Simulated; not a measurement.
# Timings for GeO: PBE, CCSDT(Q) and more

GeO has 2 atoms, and is taken here with a charge of +1 and with spin multiplicity 4, which need not be its ground state. A run at the CCSDT(Q)/cc-pVTZ level (73 basis functions) needed 3.5 min, on 1 thread of an Arm Neoverse V1. Every run below took under five minutes.

Neighbour distances: Ge–O 1.85 Å. Single points, run with an electronic-structure code.

| Method | Basis | Energy (hartree) | Correlation energy (hartree) | Wall time | Hardware | Notes |
| --- | --- | --- | --- | --- | --- | --- |
| PBE | cc-pVDZ (41 functions) | −2151.27952 | – | 3.7 s | 1 thread, AMD EPYC 7R13 (Zen 3) | unrestricted |
| B97M-V | cc-pVDZ (41 functions) | −2151.25412 | – | 9.5 s | 1 thread, AMD EPYC 7R13 (Zen 3) | unrestricted |
| r²SCAN | cc-pVDZ (41 functions) | −2151.62115 | – | 12 s | 1 thread, AMD EPYC 7R13 (Zen 3) | unrestricted |
| HF | cc-pVDZ (41 functions) | −2149.77003 | – | 2.4 s | 1 thread, AMD EPYC 7R13 (Zen 3) | unrestricted |
| B3LYP | cc-pVDZ (41 functions) | −2151.71503 | – | 2.2 s | 1 thread, AMD EPYC 7R13 (Zen 3) | unrestricted |
| PBE0 | cc-pVDZ (41 functions) | −2151.33082 | – | 2.1 s | 1 thread, AMD EPYC 7R13 (Zen 3) | unrestricted |
| ωB97M-V | cc-pVDZ (41 functions) | −2151.54052 | – | 11 s | 1 thread, AMD EPYC 7R13 (Zen 3) | unrestricted |
| B2PLYP | cc-pVDZ (41 functions) | −2151.19934 | – | 4.8 s | 1 thread, AMD EPYC 7R13 (Zen 3) | 15 frozen orbitals; unrestricted |
| RPA@PBE | cc-pVDZ (41 functions) | −2150.05696 | −0.32108 | 6.0 s | 1 thread, AMD EPYC 7R13 (Zen 3) | 15 frozen orbitals; unrestricted |
| CCSD(T) | cc-pVDZ (41 functions) | −2149.96300 | −0.19297 | 8.0 s | 1 thread, AMD EPYC 7R13 (Zen 3) | 15 frozen orbitals; unrestricted |
| CCSD(T) | cc-pVTZ (73 functions) | −2150.11143 | −0.24558 | 32 s | 1 thread, Arm Neoverse V1 | 15 frozen orbitals; unrestricted; also forces |
| CCSD(T) | def2-QZVPP (146 functions) | −2150.13637 | −0.27888 | 27 s | 1 × NVIDIA H100 + 2 threads, AMD EPYC 7R13 (Zen 3) | 15 frozen orbitals; restricted open-shell |
| CCSDT(Q) | cc-pVTZ (73 functions) | −2150.11727 | −0.25142 | 3.5 min | 1 thread, Arm Neoverse V1 | 15 frozen orbitals; unrestricted |

No ratio to PBE/cc-pVDZ is drawn for the higher levels, because of different hardware or settings or searches for a lower state. CCSDT(Q)/cc-pVTZ lies 5.84 millihartree below CCSD(T)/cc-pVTZ. The T1 diagnostic reaches 0.067, so coupled cluster is less dependable here than usual.

The CCSDT(Q)/cc-pVTZ run was launched with `dft run in.yaml --threads 1 --pin off --events-out ev --progress --plain --max-ram 2393MiB`.

Times are wall-clock times, each measured once on a shared host, where other jobs can slow it. Other jobs may have used the GPU too. The program was a development build of December 2026, and later builds may differ in speed. Unless noted, its times include a search for a lower state from other starts. The results hold for the settings shown, and need not be converged.
